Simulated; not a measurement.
# Timings for AuNH3Cl: PBE, PBE0 and more

AuNH3Cl has 6 atoms, and is taken here with a charge of +1 and with spin multiplicity 2. A run at the PBE0-D4/def2-TZVP level (126 basis functions) needed 23 s, on 4 threads of an Arm Neoverse V1. Every run below took under a minute.

Neighbour distances: Au–Cl 2.23 Å, Au–N 2.08 Å, N–H 1.01 Å. Single points, computed with an electronic-structure code. Settings: def2-TZVP (126 functions); unrestricted; core potential. Each one ran with 4 threads of an Arm Neoverse V1.
- PBE-D4 (no search from other starts; started from an earlier run): 14 s; energy −652.06693 hartree
- r²SCAN-D4 (no search from other starts; started from an earlier run): 22 s; energy −652.27425 hartree
- PBE0-D4: 23 s; energy −652.05524 hartree

No ratio to PBE-D4 is drawn for r²SCAN-D4 or PBE0-D4, because of different settings or a start from an earlier run.

The PBE0-D4 run was launched with `dft run in.yaml --threads 4 --pin off --events-out ev --progress --plain --max-ram 3916MiB`.

Each time is the wall time of a single run on a shared host, where other jobs can slow it. The program was a development build of December 2026, and later builds may differ in speed. Unless noted, its times include a search for a lower state from other starts. Results belong to these settings; their convergence is not shown here.
